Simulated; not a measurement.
# The cost of calculations on Ca3Mg5O8

The system is a periodic cell of composition Ca3Mg5O8. A run at the HSE06 level (128 atoms, 1×1×1 k mesh) needed 38 s, on one NVIDIA GB200 GPU and 8 threads of an Arm Neoverse V2. Every run below took under a minute.

Cell: 128 atoms, space group P1, edges of 12.590 Å, angles of 60°, 11.02 Å³ per atom. Single points with forces, populations and analysis of states, run with an electronic-structure code. Settings: a 1×1×1 k mesh; no spin polarisation. Hardware for each run: one NVIDIA GB200 GPU and 8 threads of an Arm Neoverse V2.
- r²SCAN (plane waves to 500 eV with PAW): 5.3 s; gap 5.07 eV, largest force 0.153 eV/Å
- HSE06 (plane waves to 420 eV with PAW): 38 s; gap 5.91 eV, largest force 0.139 eV/Å

No cost ratio is given, since the runs differ in settings.

The HSE06 run was launched with `dft run in.yaml --threads 8 --pin off --max-ram 118750MiB --runs-dir r --events-out ev --progress --plain --backend cuda --devices 0, --max-vram 170GiB`.

Times are wall-clock times, each measured once on a host shared with other jobs, which makes it rough. Other jobs may have used the GPU too. The times of the program are those of a development build of December 2026. Gaps are read on the k mesh, which can miss the band edges. The results hold for the settings shown, and need not be converged.
